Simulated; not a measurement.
# The cost of calculations on C3H9FSi

C3H9FSi has 14 atoms, and is taken here with a charge of −1 and with spin multiplicity 2. A run at the B3LYP5/def2-TZVPP level (292 basis functions) took 68 s, on 4 threads of an Intel Xeon at 2.8 GHz.

Neighbour distances include: Si–C 1.88 Å, C–F 1.40 Å, C–C 1.51 Å, Si–H 1.48 to 1.49 Å. Single point with forces, computed with an electronic-structure code. Settings: def2-TZVPP (292 functions); restricted open-shell. B3LYP5 took 68 s on 4 threads of an Intel Xeon at 2.8 GHz. Result: energy −508.94029 hartree.

Another geometry was used too. Neighbour distances include: Si–C 1.82 Å, C–F 1.46 Å, C–C 1.42 to 1.66 Å, Si–H 1.04 to 1.37 Å. No bond of normal length joins C3H7FSi, H and H, which come within 1.43 Å. The geometry need not be a minimum. Single point, computed with an electronic-structure code. Settings: aug-cc-pVDZ (200 functions); restricted open-shell; density fitting. revPBE-D3(BJ) took 27 s on 4 threads of an Intel Xeon at 2.8 GHz. Result: energy −508.73507 hartree.

The B3LYP5/def2-TZVPP run was launched with `dft run in.yaml --threads 4 --pin off --events-out ev --progress --plain --max-ram 10444MiB`.

Times are wall-clock times, each measured once on a shared host, where other jobs can slow it. The times of the program are those of a development build of December 2026. Unless noted, its times include a search for a lower state from other starts. The results hold for the settings shown, and need not be converged.
